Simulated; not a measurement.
The cost of calculations on C4H8O3

C4H8O3 (SMILES COC(=O)C(C)O) has 15 atoms, and is taken here as neutral and with spin multiplicity 1. A run at the CCSD(T)/def2-SVP level (138 basis functions) took 33 s, on 4 threads of an Arm Neoverse V2. Every run below took under a minute.

Neighbour distances: C–O 1.21 to 1.43 Å, C–C 1.51 to 1.52 Å, O–H 0.97 Å, C–H 1.09 to 1.10 Å. Single points, computed with an electronic-structure code. Each run used 4 threads of an Arm Neoverse V2.

Method     Basis                       Energy (hartree)  Correlation energy (hartree)  HOMO–LUMO gap (eV)  Dipole (D)  Wall time  Notes
BLYP-D4    def2-TZVPP (329 functions)  −382.99042        –                             5.13                –           3.6 s
revPBE-D4  def2-TZVPP (329 functions)  −382.99647        –                             5.16                –           3.6 s
B97M-V     def2-TZVPP (329 functions)  −383.01592        –                             6.01                –           16 s
r²SCAN-D4  def2-TZVPP (329 functions)  −382.88002        –                             5.75                2.91        8.5 s      also forces
HSE06-D4   def2-TZVPP (329 functions)  −382.64065        –                             7.15                –           6.5 s
PBE0-D4    def2-TZVPP (329 functions)  −382.66059        –                             7.95                –           6.0 s
ωB97X-V    def2-TZVPP (329 functions)  −382.96283        –                             12.82               –           13 s
B2PLYP     def2-TZVPP (329 functions)  −382.79172        –                             –                   –           13 s       7 frozen orbitals
MP2        def2-TZVPP (329 functions)  −382.26183        −1.37440                      –                   –           8.5 s      7 frozen orbitals
RPA@PBE    def2-TZVPP (329 functions)  −382.97659        −2.17135                      –                   –           13 s       7 frozen orbitals
CCSD(T)    def2-SVP (138 functions)    −381.62327        −1.18499                      –                   –           33 s       7 frozen orbitals

On like hardware and at like settings, B2PLYP/def2-TZVPP took about 3.5 times as long as BLYP-D4/def2-TZVPP, MP2/def2-TZVPP about 2.4 times and RPA@PBE/def2-TZVPP about 3.5 times. No ratio to BLYP-D4/def2-TZVPP is drawn for r²SCAN-D4/def2-TZVPP or CCSD(T)/def2-SVP, since the runs differ in settings.

The CCSD(T)/def2-SVP run was launched with:
    dft run in.yaml --threads 4 --pin off --events-out ev --progress --plain --max-ram 11315MiB

Each time is the wall time of a single run on a host shared with other jobs, which makes it rough. The times of the program are those of a development build of December 2026. Unless noted, its times include a search for a lower state from other starts. Results belong to these settings; their convergence is not shown here.
